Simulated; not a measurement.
# Timings for YGaF6: PBE, r²SCAN and more

The system is a crystal of composition YGaF6. A run at the r²SCAN level (8 atoms, 6×6×6 k mesh) needed 9.0 s, on 1 thread of an AMD EPYC 9R45 (Zen 5), building on an earlier run. Every run below took under five minutes.

Cell: 8 atoms, space group I4/m, edges of 5.793 Å, angles of 120°, 120° and 89.9°, 17.18 Å³ per atom. Single points, run with an electronic-structure code. Settings: a 6×6×6 k mesh; no spin polarisation. Each one ran with 1 thread of an AMD EPYC 9R45 (Zen 5).

| Method | Basis | Gap (eV) | Pressure (GPa) | Largest force (eV/Å) | Wall time | Notes |
| --- | --- | --- | --- | --- | --- | --- |
| LDA | PAW, 420 eV | 6.25 | −6.3 | 0.198 | 63 s | also forces, stress, bands on a path, DOS, Bader charges, populations and fields on a grid |
| PBE | PAW, 420 eV | 6.51 | 0.0 | 0.010 | 73 s | also forces, stress, bands on a path, DOS, Bader charges, populations and fields on a grid |
| r²SCAN | PAW, 500 eV | 7.36 | – | – | 9.0 s | started from an earlier run; also analysis of states |

No ratio to PBE is drawn for r²SCAN, since the runs differ in settings.

The r²SCAN run was launched with `dft run input.yaml --threads 1 --pin off --max-ram 2560MiB --backend cpu --events-out ev --progress --plain --runs-dir out`.

Each time is the wall time of a single run on a shared host, where other jobs can slow it. The times of the program are those of a development build of December 2026. Gaps are read on the k mesh, which can miss the band edges. Results belong to these settings; their convergence is not shown here.
